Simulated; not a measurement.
# Timings for C2H3FO2: PBE and B97

C2H3FO2 (SMILES OC=C(O)F) has 8 atoms, and is taken here as neutral and with spin multiplicity 3, which need not be its ground state. A run at the B97/aug-cc-pVDZ level (142 basis functions) needed 19 s, on 2 threads of an Arm Neoverse V2. Every run below took under a minute.

Neighbour distances include: C–F 1.27 Å, C–O 1.29 to 1.30 Å, C–C 1.34 Å, O–H 0.98 to 1.04 Å. The geometry need not be a minimum. Single point, run with an electronic-structure code. Settings: aug-cc-pVDZ (142 functions); unrestricted; density fitting. B97 took 19 s on 2 threads of an Arm Neoverse V2. Result: energy −328.01516 hartree.

Another geometry was used too. Neighbour distances include: C–F 1.36 Å, C–O 1.50 to 1.53 Å, C–C 1.66 Å, O–H 0.97 to 1.06 Å. The geometry need not be a minimum. Single point, run with an electronic-structure code. Settings: 6-31G (51 functions); unrestricted; density fitting. PBE took 0.75 s on 2 threads of an Arm Neoverse V2. Result: energy −327.65534 hartree.

The B97/aug-cc-pVDZ run was launched with `dft run in.yaml --threads 2 --pin off --events-out ev --progress --plain --max-ram 4352MiB`.

Each time is the wall time of a single run on a shared host, where other jobs can slow it. The program was a development build of December 2026, and later builds may differ in speed. Unless noted, its times include a search for a lower state from other starts. The results hold for the settings shown, and need not be converged.
